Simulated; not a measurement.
# Timings for C4H10Si: PBE, CCSD(T) and more

C4H10Si (SMILES C[SiH2]C1CC1) has 15 atoms, and is taken here as neutral and with spin multiplicity 1. A run at the CCSD(T)/def2-TZVPP level (306 basis functions) took 3.1 min, on 4 threads of an AMD EPYC 9R45 (Zen 5). Every run below took under five minutes.

Neighbour distances: Si–C 1.85 to 1.87 Å, C–C 1.49 to 1.51 Å, Si–H 1.49 Å, C–H 1.08 to 1.09 Å. Single points, computed with an electronic-structure code. Each run used 4 threads of an AMD EPYC 9R45 (Zen 5).

| Method | Basis | Energy (hartree) | Correlation energy (hartree) | HOMO–LUMO gap (eV) | Dipole (D) | Wall time | Notes |
| --- | --- | --- | --- | --- | --- | --- | --- |
| PBE-D4 | def2-TZVPP (306 functions) | −447.61470 | – | 7.03 | 0.90 | 1.2 s | also forces |
| r²SCAN-D4 | def2-TZVPP (306 functions) | −447.85991 | – | 7.86 | 0.91 | 2.0 s | also forces |
| PBE0-D4 | def2-TZVPP (306 functions) | −447.67501 | – | 9.07 | – | 1.4 s |  |
| ωB97M-V | def2-TZVPP (306 functions) | −447.86758 | – | 12.74 | 0.87 | 4.6 s | also forces |
| ωB97X-V | def2-TZVPP (306 functions) | −447.89843 | – | 13.27 | – | 3.2 s |  |
| B2PLYP | def2-TZVPP (306 functions) | −447.70676 | – | – | – | 2.5 s | 9 frozen orbitals |
| MP2 | def2-QZVPP (598 functions) | −447.15890 | −0.86743 | – | – | 12 s | 9 frozen orbitals |
| CCSD(T) | def2-TZVPP (306 functions) | −447.18334 | −0.90821 | – | – | 3.1 min | 9 frozen orbitals |

With matching settings and hardware, r²SCAN-D4/def2-TZVPP took about 1.6 times as long as PBE-D4/def2-TZVPP, and ωB97M-V/def2-TZVPP about 3.7 times. No ratio to PBE-D4/def2-TZVPP is drawn for the other higher levels, since the runs differ in settings.

The CCSD(T)/def2-TZVPP run was launched with `dft run in.yaml --threads 4 --pin off --events-out ev --progress --plain --max-ram 10444MiB`.

Times are wall-clock times, each measured once on a host shared with other jobs, which makes it rough. The times of the program are those of a development build of December 2026. Unless noted, its times include a search for a lower state from other starts. Results belong to these settings; their convergence is not shown here.
